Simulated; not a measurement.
# The cost of calculations on C2HF2

C2HF2 has 5 atoms, and is taken here with a charge of +1 and with spin multiplicity 1. A run at the MP2/def2-TZVP level finished in 3.6 s, on 1 thread of an Arm Neoverse V2. Every run below took under ten seconds.

Neighbour distances: C–F 1.21 to 1.60 Å, C–C 1.14 Å, C–H 1.10 Å. Single point with forces, computed with an electronic-structure code. Settings: def2-TZVP. PBE0-D4 took 1.4 s on 1 thread of an Intel Xeon 6975P-C (Granite Rapids). Result: energy −275.75439 hartree.

Another geometry was used too. Neighbour distances: C–F 1.21 to 1.59 Å, C–C 1.15 Å, C–H 1.10 Å. Single point with forces, run with an electronic-structure code. Settings: def2-TZVP. MP2 took 3.6 s on 1 thread of an Arm Neoverse V2. Result: energy −275.52164 hartree, correlation energy −0.76449 hartree.

The MP2 run was launched with `dft run input.yaml --threads 1 --pin off --max-ram 2560MiB --backend cpu --events-out ev --progress --plain --runs-dir out`.

Each time is the wall time of a single run on a host shared with other jobs, which makes it rough. The program was a development build of December 2026, and later builds may differ in speed. Unless noted, its times include a search for a lower state from other starts. Results belong to these settings; their convergence is not shown here.
